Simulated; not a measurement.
# Timings for Zr31ZnO64: PBEsol and HSE06

The system is a supercell of composition Zr31ZnO64. A run at the HSE06 level (96 atoms, 1×1×1 shifted k mesh) finished in 3.0 min, on one NVIDIA GB300 GPU and 8 threads of an Arm Neoverse V2.

Cell: 96 atoms, edges of 10.256, 10.423 and 10.590 Å, angles of 90°, 99.6° and 90°, 11.63 Å³ per atom. Single point with forces, populations and analysis of states, computed with an electronic-structure code. Settings: plane waves to 420 eV with PAW; a 1×1×1 shifted k mesh; spin-polarised; symmetry off. HSE06 took 3.0 min on one NVIDIA GB300 GPU and 8 threads of an Arm Neoverse V2. Result: gap 0.38 eV, largest force 2.094 eV/Å, net moment 2.00 μB.

The forces show that the atoms are well away from equilibrium.

Starting cell: 96 atoms, edges of 10.256, 10.423 and 10.590 Å, angles of 90°, 99.6° and 90°, 11.63 Å³ per atom. Its atoms' positions may differ from those above. Relaxation of the atoms, run with an electronic-structure code. Further output: populations. Settings: plane waves to 420 eV with PAW; a 1×1×1 shifted k mesh; no spin polarisation; symmetry off. PBEsol took 9.9 s on one NVIDIA GB200 GPU and 8 threads of an Arm Neoverse V2. Result: gap 0.04 eV.

The HSE06 run was launched with `dft run in.yaml --threads 8 --pin off --max-ram 118750MiB --runs-dir r --events-out ev --progress --plain --backend cuda --devices 0,`.

Times are wall-clock times, each measured once on a host shared with other jobs, which makes it rough. Other jobs may have used the GPU too. The program was a development build of December 2026, and later builds may differ in speed. With spin, its times can include a search for a lower state. Gaps lie between the cell's highest filled and lowest empty level on the k mesh. Results belong to these settings; their convergence is not shown here.
